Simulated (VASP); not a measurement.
# BN (F-43m) in VASP: notebook, part 2 of 2

VASP 6.6.1. The steps go on from the part before.

## 3. Phonons, PBEsol

This run uses another cell than the first one, of 5.73 Å³/atom, 1.016 times its volume.

Input file INCAR:

```
ALGO = Normal ; EDIFF = 1E-8
ENCUT = 520 ; GGA = PS
IBRION = 8 ; ISIF = 2
ISMEAR = 0 ; LASPH = T
LCHARG = F ; LEPSILON = T
LREAL = F ; LWAVE = F
NELM = 100 ; NSW = 1
PREC = Accurate ; SIGMA = 0.01
```

Input file KPOINTS:

```
k-points
0
Gamma
  12 12 12
```

Input file POSCAR:

```
BN
1.0
    0.0000000000      1.7894366335      1.7894366335
    1.7894366335      0.0000000000      1.7894366335
    1.7894366335      1.7894366335      0.0000000000
B N
1 1
Direct
    0.0000000000      0.0000000000      0.0000000000
    0.7500000000      0.7500000000      0.7500000000
```

Potentials or basis: VASP PAW PBE potentials, release 64 (B, N).

Command:

```bash
> cat potpaw_PBE.64/B/POTCAR potpaw_PBE.64/N/POTCAR > POTCAR
> mpirun -np 1 vasp_std > vasp.out
```

OUTCAR:

```text
EDIFF = 1E-8
   ENCUT = 520
   GGA = PS
   IBRION = 8
   ISIF = 2
   ISMEAR = 0
   LASPH = T
   LEPSILON = T
   LREAL = F
   NELM = 100
   NSW = 1
   PREC = Accurate

 ion  position               nearest neighbor table
   1  0.000  0.000  0.000-   2 1.55   2 1.55   2 1.55   2 1.55
   2  0.750  0.750  0.750-   1 1.55   1 1.55   1 1.55   1 1.55

  LATTYP: Found a face centered cubic cell.
 ALAT       =     3.5788732670

  Lattice vectors:

 A1 = (   0.0000000000,   1.7894366335,   1.7894366335)
 A2 = (   1.7894366335,   0.0000000000,   1.7894366335)
 A3 = (   1.7894366335,   1.7894366335,   0.0000000000)

Analysis of symmetry for initial positions (statically):
=====================================================================
 Subroutine PRICEL returns:
 Original cell was already a primitive cell.

 Routine SETGRP: Setting up the symmetry group for a
 face centered cubic supercell.

 Subroutine GETGRP returns: Found 24 space group operations
 (whereof 24 operations were pure point group operations)
 out of a pool of 48 trial point group operations.

The static configuration has the point symmetry T_d .

Analysis of symmetry for dynamics (positions and initial velocities):
=====================================================================
 Subroutine PRICEL returns:
 Original cell was already a primitive cell.

 Routine SETGRP: Setting up the symmetry group for a
 face centered cubic supercell.

 Subroutine GETGRP returns: Found 24 space group operations
 (whereof 24 operations were pure point group operations)
[... 523 lines left out ...]
          XX          YY          ZZ          XY          YZ          ZX
  --------------------------------------------------------------------------------
  x    -0.00000    -0.00000    -0.00000     0.00000     1.03087     0.00000
  y     0.00000     0.00000     0.00000     0.00000     0.00000     1.03087
  z    -0.00000    -0.00000     0.00000     1.03087     0.00000     0.00000

 BORN EFFECTIVE CHARGES (including local field effects) (in |e|, cummulative output)
 ---------------------------------------------------------------------------------
 ion    1
    1     1.88833     0.00000     0.00000
    2     0.00000     1.88833     0.00000
    3     0.00000     0.00000     1.88833
 ion    2
    1    -1.88833    -0.00000     0.00000
    2     0.00000    -1.88833    -0.00000
    3    -0.00000     0.00000    -1.88833

 INTERNAL STRAIN TENSOR FOR ION    2 for displacements in x,y,z  (eV/Angst):
          X           Y           Z          XY          YZ          ZX
  --------------------------------------------------------------------------------
  x     0.00000     0.00000     0.00000     0.00000     3.72328     0.00000
  y     0.00000     0.00000     0.00000     0.00000     0.00000     3.72328
  z     0.00000     0.00000     0.00000     3.72328     0.00000     0.00000

 SECOND DERIVATIVES (NOT SYMMETRIZED)
 ------------------------------------
               1X          1Y          1Z          2X          2Y          2Z
  1X   -26.105859    0.000000    0.000000   26.105859    0.000000    0.000000
  1Y     0.000000  -26.105859    0.000000    0.000000   26.105859    0.000000
  1Z     0.000000    0.000000  -26.105859    0.000000    0.000000   26.105859
  2X    26.098721    0.000000    0.000000  -26.098721    0.000000    0.000000
  2Y     0.000000   26.098721    0.000000    0.000000  -26.098721    0.000000
  2Z     0.000000    0.000000   26.098721    0.000000    0.000000  -26.098721

 Eigenvectors and eigenvalues of the dynamical matrix
 ----------------------------------------------------

   1 f  =   32.337935 THz   203.185235 2PiTHz 1078.677386 cm-1   133.738891 meV
             X         Y         Z           dx          dy          dz
      0.000000  0.000000  0.000000     0.751233   -0.000000    0.000000
      2.684155  2.684155  2.684155    -0.660037    0.000000    0.000000
[... 21 lines left out ...]
   6 f/i=    0.002193 THz     0.013776 2PiTHz    0.073134 cm-1     0.009067 meV
             X         Y         Z           dx          dy          dz
      0.000000  0.000000  0.000000     0.564451   -0.342117    0.000000
      2.684155  2.684155  2.684155     0.642440   -0.389387    0.000000

--------------------------------------------------------------------------------------------------------

 MACROSCOPIC STATIC DIELECTRIC TENSOR IONIC CONTRIBUTION
 ------------------------------------------------------
           2.157060     0.000000     0.000000
           0.000000     2.157060    -0.000000
           0.000000    -0.000000     2.157060
 ------------------------------------------------------

 ELASTIC MODULI CONTR FROM IONIC RELAXATION (kBar)
 Direction    XX          YY          ZZ          XY          YZ          ZX
 --------------------------------------------------------------------------------
 XX          -0.0000      0.0000      0.0000      0.0000     -0.0000     -0.0000
 YY           0.0000     -0.0000      0.0000      0.0000      0.0000      0.0000
 ZZ           0.0000      0.0000     -0.0000     -0.0000      0.0000     -0.0000
 XY           0.0000      0.0000     -0.0000    -71.0136      0.0000      0.0000
 YZ          -0.0000      0.0000      0.0000      0.0000    -71.0136      0.0000
 ZX          -0.0000      0.0000     -0.0000      0.0000      0.0000    -71.0136
 --------------------------------------------------------------------------------

 PIEZOELECTRIC TENSOR IONIC CONTR  for field in x, y, z        (C/m^2)
          XX          YY          ZZ          XY          YZ          ZX
  --------------------------------------------------------------------------------
  x    -0.00000     0.00000     0.00000     0.00000    -0.36828    -0.00000
  y    -0.00000     0.00000    -0.00000     0.00000     0.00000    -0.36828
  z     0.00000     0.00000    -0.00000    -0.36828    -0.00000     0.00000
```

OSZICAR:

```text
N       E                     dE             d eps       ncg     rms          rms(c)
DAV:   1     0.700282382569E+01    0.70028E+01   -0.52851E+03  1208   0.100E+03
DAV:   2    -0.191654558785E+02   -0.26168E+02   -0.25357E+02  1648   0.174E+02
DAV:   3    -0.193319615607E+02   -0.16651E+00   -0.16651E+00  1352   0.172E+01
DAV:   4    -0.193321028748E+02   -0.14131E-03   -0.14131E-03  1568   0.421E-01
[... 142 lines left out ...]
RMM:   7    -0.230093477094E+00    0.42868E-05   -0.68013E-08  7451   0.652E-04    0.615E-05
RMM:   8    -0.230093743173E+00   -0.26608E-06   -0.55544E-09  6860   0.692E-05    0.261E-05
RMM:   9    -0.230093620003E+00    0.12317E-06    0.29293E-09  7766   0.344E-05    0.167E-06
RMM:  10    -0.230093613433E+00    0.65697E-08    0.40255E-10  6622   0.240E-06    0.776E-07
 Linear response finished
```

It took 1.9 min on 1 thread of Intel Xeon Platinum 8488C (Sapphire Rapids), shared host; peak memory 0.18 GiB.

What came out:

```yaml
Electronic_dielectric_tensor_diagonal: 4.61
Born_charges_mean_of_the_diagonal: B +1.89; N -1.89 e
Highest_phonon_frequency_at_Γ_LO-TO_splitting_left_out: 1079 cm⁻¹
```

Phonon frequencies in cm⁻¹ (negative: imaginary):
| q point | frequencies |
| --- | --- |
| (0.000, 0.000, 0.000) | 0 0 0 1079 1079 1079 |

Electronic dielectric tensor:
```
4.61 0.00 0.00
0.00 4.61 0.00
0.00 0.00 4.61
```

Born effective charge tensors (e):
atom 1, B
```
1.89 0.00 0.00
0.00 1.89 0.00
0.00 0.00 1.89
```
atom 2, N
```
-1.89  0.00  0.00
 0.00 -1.89  0.00
 0.00  0.00 -1.89
```

Caveat: the atoms weren't relaxed first, which shifts response properties; the PAW data sets were made with another functional, which shifts forces and pressure a little.

## 4. Elastic constants, PBEsol

This run uses another cell than the first one, of 5.81 Å³/atom, 1.031 times its volume.

Input file INCAR:

```
PREC = Accurate
ENCUT = 600
EDIFF = 1E-8
ISMEAR = 0
SIGMA = 0.01
LREAL = False
LASPH = True
NELM = 60
ALGO = Normal
ISIF = 3
LWAVE = False
LCHARG = False
GGA = PS
NBANDS = 11
IBRION = 6
NFREE = 2
POTIM = 0.015
NSW = 1
```

Input file KPOINTS:

```
Automatic mesh
0
Gamma
  12 12 12
```

Input file POSCAR:

```
BN
1.0
    0.0000000000      1.7982306997      1.7982306997
    1.7982306997      0.0000000000      1.7982306997
    1.7982306997      1.7982306997      0.0000000000
B N
1 1
Direct
    0.0000000000      0.0000000000      0.0000000000
    0.7500000000      0.7500000000      0.7500000000
```

Potentials or basis: VASP PAW PBE potentials, release 64 (B, N).

Command:

```bash
> cat potpaw_PBE.64/B/POTCAR potpaw_PBE.64/N/POTCAR > POTCAR
> mpirun -np 1 vasp_std > vasp.out
```

OUTCAR:

```text
PREC = Accurate
   ENCUT = 600
   EDIFF = 1E-8
   ISMEAR = 0
   LREAL = False
   LASPH = True
   NELM = 60
   ISIF = 3
   GGA = PS
   IBRION = 6
   NFREE = 2
   POTIM = 0.015
   NSW = 1

 ion  position               nearest neighbor table
   1  0.000  0.000  0.000-   2 1.56   2 1.56   2 1.56   2 1.56
   2  0.750  0.750  0.750-   1 1.56   1 1.56   1 1.56   1 1.56

  LATTYP: Found a face centered cubic cell.
 ALAT       =     3.5964613994

  Lattice vectors:

 A1 = (   0.0000000000,   1.7982306997,   1.7982306997)
 A2 = (   1.7982306997,   0.0000000000,   1.7982306997)
 A3 = (   1.7982306997,   1.7982306997,   0.0000000000)

Analysis of symmetry for initial positions (statically):
=====================================================================
 Subroutine PRICEL returns:
 Original cell was already a primitive cell.

 Routine SETGRP: Setting up the symmetry group for a
 face centered cubic supercell.

 Subroutine GETGRP returns: Found 24 space group operations
 (whereof 24 operations were pure point group operations)
 out of a pool of 48 trial point group operations.

The static configuration has the point symmetry T_d .

Analysis of symmetry for dynamics (positions and initial velocities):
=====================================================================
 Subroutine PRICEL returns:
 Original cell was already a primitive cell.

 Routine SETGRP: Setting up the symmetry group for a
 face centered cubic supercell.

 Subroutine GETGRP returns: Found 24 space group operations
 (whereof 24 operations were pure point group operations)
 out of a pool of 48 trial point group operations.

The dynamic configuration has the point symmetry T_d .

 Subroutine INISYM returns: Found 24 space group operations
 (whereof 24 operations are pure point group operations),
 and found     1 'primitive' translations

----------------------------------------------------------------------------------------

                                     Primitive cell

  volume of cell :      11.6296

  direct lattice vectors                    reciprocal lattice vectors
     0.000000000  1.798230700  1.798230700    -0.278051087  0.278051087  0.278051087
     1.798230700  0.000000000  1.798230700     0.278051087 -0.278051087  0.278051087
     1.798230700  1.798230700  0.000000000     0.278051087  0.278051087 -0.278051087

  length of vectors
     2.543082244  2.543082244  2.543082244     0.481598609  0.481598609  0.481598609

  position of ions in fractional coordinates (direct lattice)
     0.000000000  0.000000000  0.000000000
     0.750000000  0.750000000  0.750000000

  ion indices of the primitive-cell ions
   primitive index   ion index
                 1           1
                 2           2

----------------------------------------------------------------------------------------
[... 301 lines left out ...]

 number of electron       7.9999999 magnetization

 Free energy of the ion-electron system (eV)
  ---------------------------------------------------
  ext. energy  EPLUGINS =         0.00000000
  ---------------------------------------------------
  free energy    TOTEN  =       -18.34655788 eV

  energy without entropy =      -18.34655788  energy(sigma->0) =      -18.34655788

 E-fermi :   7.7738     XC(G=0): -13.0917

 val. band max:        7.6878823486   @ k =   0.0000   0.0000   0.0000
 cond. band min:      11.8435078215   @ k =   0.5000   0.5000   0.0000
 fundamental gap:      4.1556254728
 Fermi energy:         7.7737778394

 k-point     1 :       0.0000    0.0000    0.0000
  band No.  band energies     occupation
      1     -12.8764      2.00000
      2       7.4147      2.00000
      3       7.5558      2.00000
      4       7.6879      2.00000
      5      16.2814      0.00000
      6      16.3839      0.00000
      7      16.5019      0.00000
      8      18.0728      0.00000
      9      32.3518      0.00000
     10      35.4311      0.00000
     11      35.4312      0.00000
[... 309 lines left out ...]
 k-point    24 :      -0.4167    0.1667    0.0000
  band No.  band energies     occupation
      1      -8.1609      2.00000
      2      -2.6365      2.00000
      3       3.3027      2.00000
      4       4.9509      2.00000
      5      16.8103      0.00000
      6      19.7564      0.00000
      7      19.9063      0.00000
      8      23.3078      0.00000
      9      28.6829      0.00000
     10      33.0351      0.00000
     11      34.3582      0.00000

 [... further k-points ...]
[... 5 lines left out ...]
  --------------------------------------------------------------------------------------
  -------------------------------------------------------------------------------------
  Total        0.2466413      0.2494898      0.2494898      0.0000000     -0.0449121      0.0000000
  in kB       33.9789636     34.3713928     34.3713928      0.0000000     -6.1873928      0.0000000
  external PRESSURE =      34.2405830 kB  Pullay stress =       0.0000000 kB
[... 17 lines left out ...]
  FREE ENERGIE OF THE ION-ELECTRON SYSTEM (eV)
  ---------------------------------------------------
  free  energy   TOTEN  =       -18.3465578779 eV

  energy  without entropy=      -18.3465578779  energy(sigma->0) =      -18.34655788

 INTERNAL STRAIN TENSORS FROM STRAINED CELLS
 ============================================

 INTERNAL STRAIN TENSOR FOR ION    1 for displacements in x,y,z  (eV/Angst):
          X           Y           Z          XY          YZ          ZX
  --------------------------------------------------------------------------------
  x    -0.00000    -0.00000     0.00000     0.00000    -2.99675     0.00000
  y    -0.00000     0.00000    -0.00000    -0.00000     0.00000    -2.99642
  z     0.00000    -0.00000     0.00000    -2.99664    -0.00000    -0.00000

 INTERNAL STRAIN TENSORS FROM DISPLACED ATOMS
 ============================================

 INTERNAL STRAIN TENSOR FOR ION    1 for displacements in x,y,z  (eV/Angst):
          X           Y           Z          XY          YZ          ZX
  --------------------------------------------------------------------------------
  x     0.00000     0.00000     0.00000     0.00000    -2.99531     0.00000
  y     0.00000     0.00000     0.00000     0.00000     0.00000    -2.99531
  z     0.00000     0.00000     0.00000    -2.99531     0.00000     0.00000

 INTERNAL STRAIN TENSOR FOR ION    2 for displacements in x,y,z  (eV/Angst):
          X           Y           Z          XY          YZ          ZX
  --------------------------------------------------------------------------------
  x     0.00000     0.00000     0.00000     0.00000     2.99511     0.00000
  y    -0.00000     0.00000    -0.00000     0.00000     0.00000     2.99511
  z     0.00000     0.00000     0.00000     2.99511     0.00000     0.00000

 Eigenvectors and eigenvalues of the dynamical matrix
 ----------------------------------------------------

   1 f  =   31.772852 THz   199.634718 2PiTHz 1059.828269 cm-1   131.401899 meV
             X         Y         Z           dx          dy          dz
      0.000000  0.000000  0.000000    -0.506102    0.228150    0.506102
      2.697346  2.697346  2.697346     0.444682   -0.200462   -0.444682
[... 21 lines left out ...]
   6 f/i=    0.001537 THz     0.009656 2PiTHz    0.051263 cm-1     0.006356 meV
             X         Y         Z           dx          dy          dz
      0.000000  0.000000  0.000000     0.264206   -0.400981    0.452856
      2.697346  2.697346  2.697346     0.300699   -0.456365    0.515405

--------------------------------------------------------------------------------------------------------

 ELASTIC MODULI CONTR FROM IONIC RELAXATION (kBar)
 Direction    XX          YY          ZZ          XY          YZ          ZX
 --------------------------------------------------------------------------------
 XX          -0.0000     -0.0000     -0.0000     -0.0000     -0.0000      0.0000
 YY          -0.0000     -0.0000     -0.0000     -0.0000     -0.0000     -0.0000
 ZZ          -0.0000     -0.0000     -0.0000     -0.0000     -0.0000      0.0000
 XY          -0.0000     -0.0000     -0.0000    -49.0490     -0.0000     -0.0000
 YZ          -0.0000     -0.0000     -0.0000     -0.0000    -49.0490      0.0000
 ZX           0.0000     -0.0000      0.0000     -0.0000      0.0000    -49.0490
 --------------------------------------------------------------------------------

 TOTAL ELASTIC MODULI (kBar)
 Direction    XX          YY          ZZ          XY          YZ          ZX
 --------------------------------------------------------------------------------
 XX        8046.7779   1912.0520   1912.0520     -0.0000      0.0000     -0.0000
 YY        1912.0520   8046.7779   1912.0520      0.0000     -0.0000     -0.0000
 ZZ        1912.0520   1912.0520   8046.7779      0.0000      0.0000      0.0000
 XY          -0.0000      0.0000      0.0000   4664.3250     -0.0000     -0.0000
 YZ           0.0000     -0.0000      0.0000     -0.0000   4664.3250      0.0000
 ZX          -0.0000     -0.0000      0.0000     -0.0000      0.0000   4664.3250
 --------------------------------------------------------------------------------
```

OSZICAR:

```text
N       E                     dE             d eps       ncg     rms          rms(c)
DAV:   1     0.154334059033E+02    0.15433E+02   -0.53830E+03  1616   0.805E+02
DAV:   2    -0.186653458499E+02   -0.34099E+02   -0.33111E+02  1889   0.193E+02
DAV:   3    -0.193187464736E+02   -0.65340E+00   -0.65216E+00  1872   0.225E+01
[... 167 lines left out ...]
DAV:   2    -0.183472491401E+02    0.90311E-03   -0.11894E-02  7354   0.107E+00    0.181E-01
DAV:   3    -0.183465577350E+02    0.69141E-03   -0.20872E-03  6595   0.352E-01    0.335E-02
DAV:   4    -0.183465605134E+02   -0.27784E-05   -0.10796E-04  7162   0.101E-01    0.222E-02
DAV:   5    -0.183465578819E+02    0.26315E-05   -0.50091E-06  6769   0.185E-02    0.142E-03
DAV:   6    -0.183465578758E+02    0.61301E-08   -0.22586E-07  7144   0.423E-03    0.129E-03
DAV:   7    -0.183465578779E+02   -0.20882E-08   -0.72667E-09  3705   0.769E-04
  17 F= -.18346558E+02 E0= -.18346558E+02  d E =-.296129E-37
```

It took 4.2 min on 1 thread of Intel Xeon 6975P-C, shared host; peak memory 0.24 GiB.

Results:

| Item | Value |
| --- | --- |
| Elastic constants C11, C12, C44 | 808, 195, 466 GPa |
| Voigt bulk modulus | 399 GPa |
| Highest phonon frequency at Γ, LO-TO splitting left out | 1060 cm⁻¹ |

Phonon frequencies in cm⁻¹ (negative: imaginary):
```csv
q point,frequencies
"(0.000, 0.000, 0.000)",0 0 0 1060 1060 1060
```

Elastic tensor in Voigt notation (GPa, in the Cartesian axes of the cell as first typed):
```
808 195 195   0   0   0
195 808 195   0   0   0
195 195 808   0   0   0
  0   0   0 466   0   0
  0   0   0   0 466   0
  0   0   0   0   0 466
```

Clamped-ion elastic tensor (GPa):
```
808 195 195   0   0   0
195 808 195   0   0   0
195 195 808   0   0   0
  0   0   0 471   0   0
  0   0   0   0 471   0
  0   0   0   0   0 471
```

Pressure term: the cell is under a pressure of 3.4 GPa, the mean of the first three numbers on OUTCAR's first "in kB" line. That line isn't among those quoted here. With IBRION = 6, VASP's tables follow a convention in which the nine constants of the upper-left block (C11, C12, …, C33) lack the cell's pressure, while stability, moduli and sound speeds follow from the slopes of stress against strain, which include it. So 3.4 GPa was added to those nine, and the others, such as C44, are unchanged. That makes C11 808 GPa in place of 805, and the Voigt bulk modulus 399 GPa in place of 396. The table in the OUTCAR excerpt is as VASP printed it.

Caveat: the cell is under stress, which shifts elastic constants; the PAW data sets were made with another functional, which shifts forces and pressure a little.
